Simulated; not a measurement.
# AgSi18N24 at 3 levels of theory: results, times and hardware

The system is a supercell of composition AgSi18N24. A run at the HSE06 level (43 atoms, 1×1×1 shifted k mesh) needed 40 s, on 8 threads of an Intel Xeon Platinum 8488C (Sapphire Rapids), building on an earlier run. Every run below took under a minute.

Cell: 43 atoms, edges of 7.663, 7.663 and 8.778 Å, angles of 90°, 90° and 120°, 10.38 Å³ per atom. Single points with forces, computed with an electronic-structure code. Settings: spin-polarised; total moment held. Each one ran with 8 threads of an Intel Xeon Platinum 8488C (Sapphire Rapids).

| Method | Basis | k mesh | Gap (eV) | Largest force (eV/Å) | Net moment (μB) | Wall time | Notes |
| --- | --- | --- | --- | --- | --- | --- | --- |
| PBE | PAW (an earlier set), 420 eV | 2×2×2 shifted | 0.19 | 0.176 | 1.00 | 12 s | started from an earlier run; also populations, field gradients and analysis of states |
| r²SCAN | PAW (an earlier set), 500 eV | 1×1×1 shifted | 0.62 | 0.153 | 1.00 | 8.0 s |  |
| HSE06 | PAW (an earlier set), 420 eV | 1×1×1 shifted | 1.19 | 0.174 | 1.00 | 40 s | started from an earlier run; also populations, field gradients and analysis of states |

No ratio to PBE is drawn for r²SCAN or HSE06, since the runs differ in settings. At one k point in this cell, the results of HSE06 may be off.

The HSE06 run was launched with `dft run input.yaml --threads 8 --pin off --max-ram 18841MiB --backend cpu --events-out ev --progress --plain --runs-dir out`.

Times are wall-clock times, each measured once on a shared host, where other jobs can slow it. The program was a development build of December 2026, and later builds may differ in speed. With spin, its times can include a search for a lower state. Gaps lie between the cell's highest filled and lowest empty level on the k mesh. The 1×1×1 mesh is coarse, and a denser one would cost more. The results hold for the settings shown, and need not be converged.
